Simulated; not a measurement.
The cost of calculations on LuCuO2

The system is a crystal of composition LuCuO2. A run at the HSE06 level (4 atoms, 6×6×6 k mesh) took 3.7 min, on 2 threads of an Arm Neoverse V1.

Cell: 4 atoms, space group R-3m, edges of 6.025 Å, angles of 33°, 14.47 Å³ per atom. Single points with forces and stress, run with an electronic-structure code. Settings: no spin polarisation.

Method  Basis        k mesh  Gap (eV)  Pressure (GPa)  Largest force (eV/Å)  Wall time  Hardware                    Notes
PBE     PAW, 420 eV  8×8×8   2.47      3.8             0.067                 6.8 s      2 threads, Arm Neoverse V1  also bands on a path and fields on a grid
r²SCAN  PAW, 500 eV  6×6×6   2.76      0.0             0.000                 4.5 s      4 threads, Arm Neoverse V1  also fields on a grid
HSE06   PAW, 420 eV  6×6×6   3.91      1.9             0.028                 3.7 min    2 threads, Arm Neoverse V1  also bands on a path
PBE0    PAW, 420 eV  6×6×6   4.66      1.9             0.018                 3.7 min    2 threads, Arm Neoverse V1  also bands on a path

No ratio to PBE is drawn for r²SCAN, HSE06 or PBE0, since the runs differ in hardware or settings.

The starting cell is the same as above. Relaxation of cell and atoms, run with an electronic-structure code. Settings: plane waves to 420 eV with PAW; a 6×6×6 k mesh; no spin polarisation. HSE06 took 10 min on 2 threads of an Arm Neoverse V1. Result: relaxed volume 14.68 Å³/atom, gap 3.85 eV.

Starting cell: 4 atoms, space group R-3m, edges of 6.071 Å, angles of 33.2°, 14.90 Å³ per atom. Relaxations of cell and atoms, computed with an electronic-structure code. Settings: an 8×8×8 k mesh; no spin polarisation. Hardware for each run: 2 threads of an Arm Neoverse V1.

Method  Basis        Relaxed volume (Å³/atom)  Gap (eV)  Wall time
PBEsol  PAW, 420 eV  14.30                     2.45      30 s
r²SCAN  PAW, 500 eV  14.47                     2.75      48 s

No cost ratio is given, since the runs differ in settings.

The HSE06 (single point) run was launched with:
    dft run input.yaml --threads 2 --pin off --max-ram 2211MiB --backend cpu --events-out ev --progress --plain --runs-dir out

Times are wall-clock times, each measured once on a shared host, where other jobs can slow it. The times of the program are those of a development build of December 2026. Gaps are read on the k mesh, which can miss the band edges. The results hold for the settings shown, and need not be converged.
